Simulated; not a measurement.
Timings for PtN: PBE, CCSDT(Q) and more

PtN has 2 atoms, and is taken here as neutral and with spin multiplicity 4, which need not be its ground state. A run at the CCSDT(Q)/def2-TZVPP level (87 basis functions) finished in 47 s, on one NVIDIA H100 GPU and 2 threads of an AMD EPYC 7R13 (Zen 3). Every run below took under a minute.

Neighbour distances: Pt–N 1.76 Å. Single points, run with an electronic-structure code. Settings: def2-TZVPP (87 functions); unrestricted; core potential.

Method    Energy (hartree)  Correlation energy (hartree)  Dipole (D)  Wall time  Hardware                                            Notes
PBE       −173.98380        –                             –           4.9 s      1 thread, AMD EPYC 7R13 (Zen 3)
r²SCAN    −174.01846        –                             2.53        15 s       1 thread, AMD EPYC 7R13 (Zen 3)                     also forces
HF        −172.79452        –                             –           3.8 s      1 thread, AMD EPYC 7R13 (Zen 3)
B3LYP     −174.03301        –                             –           1.9 s      1 thread, AMD EPYC 7R13 (Zen 3)
PBE0      −173.91708        –                             2.74        2.1 s      1 thread, AMD EPYC 7R13 (Zen 3)                     also forces
r²SCANh   −173.98522        –                             –           4.4 s      1 thread, AMD EPYC 7R13 (Zen 3)
B2PLYP    −173.74091        –                             –           4.6 s      1 thread, AMD EPYC 7R13 (Zen 3)                     5 frozen orbitals
RPA@PBE   −173.50907        −0.76921                      –           8.5 s      1 thread, AMD EPYC 7R13 (Zen 3)                     5 frozen orbitals
CCSD(T)   −173.31872        −0.52419                      –           15 s       1 × NVIDIA H100 + 2 threads, AMD EPYC 7R13 (Zen 3)  5 frozen orbitals; also forces
CCSDT(Q)  −173.32127        −0.52675                      –           47 s       1 × NVIDIA H100 + 2 threads, AMD EPYC 7R13 (Zen 3)  5 frozen orbitals

No ratio to PBE is drawn for the higher levels, because of different hardware or settings or searches for a lower state. CCSDT(Q) lies 2.55 millihartree below CCSD(T). The T1 diagnostic reaches 0.061, so coupled cluster is less dependable here than usual.

The CCSDT(Q) run was launched with:
    dft run in.yaml --threads 2 --pin off --events-out ev --progress --plain --max-ram 16896MiB --backend cuda --devices 0, --max-vram 18GiB

Each time is the wall time of a single run on a host shared with other jobs, which makes it rough. Other jobs may have used the GPU too. The program was a development build of December 2026, and later builds may differ in speed. Unless noted, its times include a search for a lower state from other starts. The results hold for the settings shown, and need not be converged.
